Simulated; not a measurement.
AlBNH3F at 11 levels of theory: results, times and hardware

AlBNH3F has 7 atoms, and is taken here as neutral and with spin multiplicity 2. A run at the CCSD(T)/def2-SVP level (75 basis functions) needed 13 s, on 1 thread of an Arm Neoverse V1.

Neighbour distances include: Al–N 1.78 Å, Al–B 2.08 Å, B–F 1.30 Å, Al–H 1.59 Å. Single points, computed with an electronic-structure code. Settings: def2-SVP (75 functions); unrestricted. Hardware for each run: 1 thread of an Arm Neoverse V1.

Method     Energy (hartree)  Correlation energy (hartree)  Wall time  Notes
PBE        −423.11857        –                             3.6 s
SVWN5      −421.03129        –                             1.8 s
r²SCAN     −423.34439        –                             9.0 s
HF         −422.03163        –                             2.1 s
B3LYP      −423.48841        –                             5.1 s
CAM-B3LYP  −423.39825        –                             6.3 s
PBE0-D4    −423.15380        –                             5.1 s
B2PLYP     −423.17917        –                             6.0 s      8 frozen orbitals
MP2        −422.50812        −0.47649                      1.6 s      8 frozen orbitals
RPA@PBE    −422.77790        −0.78583                      5.4 s      8 frozen orbitals
CCSD(T)    −422.55395        −0.52232                      13 s       8 frozen orbitals

No ratio to PBE is drawn for the higher levels, because of different settings or searches for a lower state. MP2 gives 91 % of the correlation energy of CCSD(T).

The CCSD(T) run was launched with:
    dft run molecule.yaml --threads 1 --pin off --max-ram 3480MiB --events-out events.jsonl --progress --plain --runs-dir runs

Each time is the wall time of a single run on a host shared with other jobs, which makes it rough. The times of the program are those of a development build of December 2026. Unless noted, its times include a search for a lower state from other starts. Results belong to these settings; their convergence is not shown here.
